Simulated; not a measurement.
# What r²SCAN and MP2 cost for C2H12Si3

C2H12Si3 (SMILES C[SiH2]C[SiH2][SiH3]) has 17 atoms, and is taken here as neutral and with spin multiplicity 1. A run at the MP2/def2-TZVPP level (356 basis functions) took 13 s, on 2 threads of an Intel Xeon Platinum 8488C (Sapphire Rapids). Every run below took under a minute.

Neighbour distances: Si–Si 2.36 Å, Si–C 1.89 to 1.90 Å, Si–H 1.49 Å, C–H 1.10 Å. Single points, computed with an electronic-structure code. Each one ran with 2 threads of an Intel Xeon Platinum 8488C (Sapphire Rapids).

| Method | Basis | Energy (hartree) | Correlation energy (hartree) | Wall time | Notes |
| --- | --- | --- | --- | --- | --- |
| MP2 | def2-TZVPP (356 functions) | −950.33885 | −0.74127 | 13 s | 17 frozen orbitals |
| CCSD(T) | def2-SVP (142 functions) | −949.91010 | −0.70840 | 17 s | 17 frozen orbitals |

No ratio is drawn from the two times, since the runs differ in settings.

Another geometry was used too. Neighbour distances: Si–Si 2.31 Å, Si–C 1.90 to 1.91 Å, Si–H 1.47 to 1.48 Å, C–H 1.09 Å. Single point, computed with an electronic-structure code. Settings: def2-SVP (142 functions); no search from other starts. r²SCAN-D4 took 2.2 s on 2 threads of an Intel Xeon Platinum 8488C (Sapphire Rapids). Result: energy −951.44896 hartree.

The MP2/def2-TZVPP run was launched with `dft run input.yaml --threads 2 --pin off --max-ram 4350MiB --events-out events.jsonl --progress --plain --runs-dir runs`.

Each time is the wall time of a single run on a shared host, where other jobs can slow it. The program was a development build of December 2026, and later builds may differ in speed. Unless noted, its times include a search for a lower state from other starts. Results belong to these settings; their convergence is not shown here.
